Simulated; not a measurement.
# How long does CCSD(T) take for Si2H5OClF4?

Si2H5OClF4 has 13 atoms, and is taken here as neutral and with spin multiplicity 1. A run at the CCSD(T)/def2-TZVPP level (351 basis functions) needed 10 s, on one NVIDIA H100 GPU and 4 threads of an AMD EPYC 7R13 (Zen 3). Every run below took under a minute.

Neighbour distances include: Si–Cl 2.22 Å, Si–F 1.58 to 1.65 Å, Si–O 1.74 to 1.78 Å, Si–H 1.47 to 1.48 Å. No bond of normal length joins Si2H4OClF3 and HF, which come within 1.55 Å. The geometry need not be a minimum. Single points, run with an electronic-structure code.

| Method | Basis | Energy (hartree) | Correlation energy (hartree) | HOMO–LUMO gap (eV) | Wall time | Hardware | Notes |
| --- | --- | --- | --- | --- | --- | --- | --- |
| LDA | def2-TZVPP (351 functions) | −1510.45121 | – | – | 2.3 s | 1 × NVIDIA H100 + 4 threads, AMD EPYC 7R13 (Zen 3) |  |
| PBE-D4 | def2-TZVPP (351 functions) | −1516.39148 | – | – | 2.1 s | 1 × NVIDIA H100 + 4 threads, AMD EPYC 7R13 (Zen 3) |  |
| B97M-V | def2-TZVPP (351 functions) | −1516.90084 | – | – | 3.1 s | 1 × NVIDIA H100 + 4 threads, AMD EPYC 7R13 (Zen 3) |  |
| r²SCAN-D4 | def2-TZVPP (351 functions) | −1517.06472 | – | – | 2.4 s | 1 × NVIDIA H100 + 4 threads, AMD EPYC 7R13 (Zen 3) |  |
| HF | STO-3G (57 functions) | −1494.80405 | – | – | 0.51 s | 4 threads, AMD EPYC 7R13 (Zen 3) |  |
| B3LYP-D4 | def2-TZVPP (351 functions) | −1517.41332 | – | – | 3.4 s | 1 × NVIDIA H100 + 4 threads, AMD EPYC 7R13 (Zen 3) |  |
| PBE0-D4 | def2-TZVPP (351 functions) | −1516.48652 | – | 8.15 | 2.4 s | 1 × NVIDIA H100 + 4 threads, AMD EPYC 7R13 (Zen 3) |  |
| ωB97M-V | def2-TZVPP (351 functions) | −1517.15790 | – | – | 3.4 s | 1 × NVIDIA H100 + 4 threads, AMD EPYC 7R13 (Zen 3) |  |
| B2PLYP | def2-TZVPP (351 functions) | −1516.71452 | – | – | 2.9 s | 1 × NVIDIA H100 + 4 threads, AMD EPYC 7R13 (Zen 3) | 20 frozen orbitals |
| MP2 | def2-QZVPP (645 functions) | −1515.36773 | −1.87518 | – | 5.5 s | 1 × NVIDIA H100 + 4 threads, AMD EPYC 7R13 (Zen 3) | 20 frozen orbitals |
| RPA@PBE | def2-TZVPP (351 functions) | −1515.97690 | −2.65343 | – | 3.5 s | 1 × NVIDIA H100 + 4 threads, AMD EPYC 7R13 (Zen 3) | 20 frozen orbitals |
| CCSD(T) | def2-TZVPP (351 functions) | −1515.24647 | −1.80862 | – | 10 s | 1 × NVIDIA H100 + 4 threads, AMD EPYC 7R13 (Zen 3) | 20 frozen orbitals |

No ratio to PBE-D4/def2-TZVPP is drawn for the higher levels, because of different settings or a GPU on a shared host.

The CCSD(T)/def2-TZVPP run was launched with `dft run in.yaml --threads 4 --pin off --events-out ev --progress --plain --max-ram 46080MiB --backend cuda --devices 0, --max-vram 37GiB`.

Each time is the wall time of a single run on a shared host, where other jobs can slow it. Other jobs may have used the GPU too. The program was a development build of December 2026, and later builds may differ in speed. Unless noted, its times include a search for a lower state from other starts. The results hold for the settings shown, and need not be converged.
